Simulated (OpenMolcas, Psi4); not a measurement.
# How long does MP3 take for SiNH4S?

SiNH4S (SMILES N[SiH2][S]) has 7 atoms, and is taken here as neutral and with spin multiplicity 2. A run at the MP3/6-311+G** level (106 basis functions) needed 27 s in Psi4, on 1 thread of an Intel Xeon Platinum 8375C (Ice Lake).

Neighbour distances: Si–S 2.12 Å, Si–N 1.72 Å, Si–H 1.48 Å, N–H 1.01 Å. Single points, run with Psi4 1.11. Settings: 6-311+G** (106 functions); unrestricted.

| Method | Energy (hartree) | Correlation energy (hartree) | Dipole (D) | Wall time | Hardware | Notes |
| --- | --- | --- | --- | --- | --- | --- |
| HF | −743.29893 | – | 1.04 | 5.7 s | 1 thread, Intel Xeon Platinum 8375C (Ice Lake) |  |
| ωB97M-V | −744.80711 | – | 1.05 | 3.0 min | 1 thread, Intel Xeon Platinum 8488C (Sapphire Rapids) |  |
| DSD-PBEP86 | −744.14789 | – | – | 38 s | 1 thread, Intel Xeon Platinum 8375C (Ice Lake) | 11 frozen orbitals; density fitting for correlation |
| MP2 | −743.68752 | −0.38859 | – | 10 s | 1 thread, Intel Xeon Platinum 8375C (Ice Lake) | 11 frozen orbitals |
| MP3 | −743.72115 | −0.42223 | – | 27 s | 1 thread, Intel Xeon Platinum 8375C (Ice Lake) | 11 frozen orbitals |

On like hardware and at like settings, MP3 took about 2.6 times as long as MP2.

The geometry is the same as above. Single points with forces, run with OpenMolcas 26.06. Settings: def2-SVP (70 functions); unrestricted. Each run used 1 thread of an Intel Xeon Platinum 8375C (Ice Lake).

| Method | Energy (hartree) | Dipole (D) |
| --- | --- | --- |
| SVWN5 | −741.57332 | 6.81 |
| HF | −743.00680 | 1.11 |
| PBE0 | −744.25521 | 1.24 |

The MP3/6-311+G** run was launched with `psi4 -n 1 calc.in calc.out`.

Each time is the wall time of a single run on a host shared with other jobs, which makes it rough. The results hold for the settings shown, and need not be converged.
